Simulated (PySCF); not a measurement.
# How long does PBE0 take for C5H5Br2N?

C5H5Br2N (SMILES BrBr.c1ccncc1) has 13 atoms, and is taken here as neutral and with spin multiplicity 1. An NMR calculation at the PBE0/pcSseg-1 level (209 basis functions) needed 98 s in PySCF, on 1 thread of an Intel Xeon Platinum 8488C (Sapphire Rapids). Every run below took under five minutes.

Neighbour distances: Br–Br 2.37 Å, C–N 1.32 Å, C–C 1.39 Å, C–H 1.08 Å. No bond of normal length joins Br2 and C5H5N, which come within 2.45 Å. NMR calculations, run with PySCF 2.14.0 (with in-house routines). Settings: pcSseg-1 (209 functions); density fitting. Each run used 1 thread of an Intel Xeon Platinum 8488C (Sapphire Rapids).

| Method | Mean C shielding (ppm) | Mean H shielding (ppm) | HOMO–LUMO gap (eV) | Wall time | Notes |
| --- | --- | --- | --- | --- | --- |
| BHandHLYP | 40.6 | 23.52 | 7.16 | 88 s | continuum solvent, methanol |
| PBE0 | 44.7 | 23.55 | 4.89 | 98 s | also field gradients |

No cost ratio is given, since the runs differ in settings.

Times are wall-clock times, each measured once on a shared host, where other jobs can slow it. Results belong to these settings; their convergence is not shown here.
